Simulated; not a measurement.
# CClF2Si at 4 levels of theory: results, times and hardware

CClF2Si (SMILES F[Si](F)=[C+]Cl) has 5 atoms, and is taken here with a charge of +1 and with spin multiplicity 1. A run at the MP2/def2-TZVPP level (177 basis functions) needed 6.3 s, on 1 thread of an Intel Xeon 6975P-C (Granite Rapids). Every run below took under ten seconds.

Neighbour distances: C–Cl 1.61 Å, Si–F 1.60 Å, Si–C 1.88 Å. Single points, computed with an electronic-structure code. Each one ran with 1 thread of an Intel Xeon 6975P-C (Granite Rapids).

| Method | Basis | Energy (hartree) | Correlation energy (hartree) | HOMO–LUMO gap (eV) | Wall time | Notes |
| --- | --- | --- | --- | --- | --- | --- |
| PBE0 | def2-TZVPD (206 functions) | −986.76194 | – | 2.90 | 5.7 s | also forces |
| MP2 | def2-TZVPP (177 functions) | −985.89720 | −0.92226 | – | 6.3 s | 13 frozen orbitals |
| CCSD(T) | def2-SVP (78 functions) | −985.14888 | −0.76048 | – | 4.5 s | 13 frozen orbitals |

No ratio to PBE0/def2-TZVPD is drawn for MP2/def2-TZVPP or CCSD(T)/def2-SVP, since the runs differ in settings.

Another geometry was used too. Neighbour distances: C–Cl 1.58 Å, Si–F 1.56 Å, Si–C 1.82 Å. Single point, run with an electronic-structure code. Settings: def2-SVP (78 functions); no search from other starts. r²SCAN-D4 took 1.1 s on 1 thread of an Intel Xeon 6975P-C (Granite Rapids). Result: energy −986.53838 hartree, HOMO–LUMO gap 0.63 eV.

The MP2/def2-TZVPP run was launched with `dft run input.yaml --threads 1 --pin off --max-ram 2610MiB --events-out events.jsonl --progress --plain --runs-dir runs`.

Times are wall-clock times, each measured once on a shared host, where other jobs can slow it. The program was a development build of December 2026, and later builds may differ in speed. Unless noted, its times include a search for a lower state from other starts. The results hold for the settings shown, and need not be converged.
